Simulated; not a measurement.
# C4H2F3N: results and run times by method

C4H2F3N (SMILES N#CC(F)C(F)=CF) has 10 atoms, and is taken here as neutral and with spin multiplicity 1. A run at the r²SCAN-D4/def2-SVP level (122 basis functions) needed 2.2 s, on 2 threads of an Intel Xeon at 2.7 GHz. Every run below took under ten seconds.

Neighbour distances: C–F 1.33 to 1.38 Å, C–N 1.14 Å, C–C 1.33 to 1.51 Å, C–H 1.08 to 1.10 Å. Single points, run with an electronic-structure code. Hardware for each run: 2 threads of an Intel Xeon at 2.7 GHz.
- r²SCAN-D4 (def2-SVP, 122 functions; no search from other starts): 2.2 s; energy −507.19133 hartree
- HF (STO-3G, 42 functions): 0.33 s; energy −498.55179 hartree

No ratio is drawn from the two times, since the runs differ in settings.

The r²SCAN-D4/def2-SVP run was launched with `dft run input.yaml --threads 2 --pin off --max-ram 4350MiB --events-out events.jsonl --progress --plain --runs-dir runs`.

Each time is the wall time of a single run on a host shared with other jobs, which makes it rough. The times of the program are those of a development build of December 2026. Unless noted, its times include a search for a lower state from other starts. Results belong to these settings; their convergence is not shown here.
